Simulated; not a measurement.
# How long does r²SCAN take for C4H6Na?

C4H6Na has 11 atoms, and is taken here as neutral and with spin multiplicity 2. A run at the r²SCAN-D4/def2-SVP level (101 basis functions) finished in 4.8 s, on 2 threads of an Arm Neoverse V1. Every run below took under ten seconds.

Neighbour distances: Na–C 2.56 to 2.84 Å, C–C 1.29 to 1.50 Å, Na–H 2.24 Å, C–H 1.08 to 1.13 Å. Single points, computed with an electronic-structure code. Settings: unrestricted. Hardware for each run: 2 threads of an Arm Neoverse V1.
- r²SCAN-D4 (def2-SVP, 101 functions; no search from other starts): 4.8 s; energy −317.93758 hartree
- HF (STO-3G, 35 functions): 0.20 s; energy −312.78361 hartree

No ratio is drawn from the two times, since the runs differ in settings.

The r²SCAN-D4/def2-SVP run was launched with `dft run input.yaml --threads 2 --pin off --max-ram 4350MiB --events-out events.jsonl --progress --plain --runs-dir runs`.

Times are wall-clock times, each measured once on a shared host, where other jobs can slow it. The program was a development build of December 2026, and later builds may differ in speed. Unless noted, its times include a search for a lower state from other starts. Results belong to these settings; their convergence is not shown here.
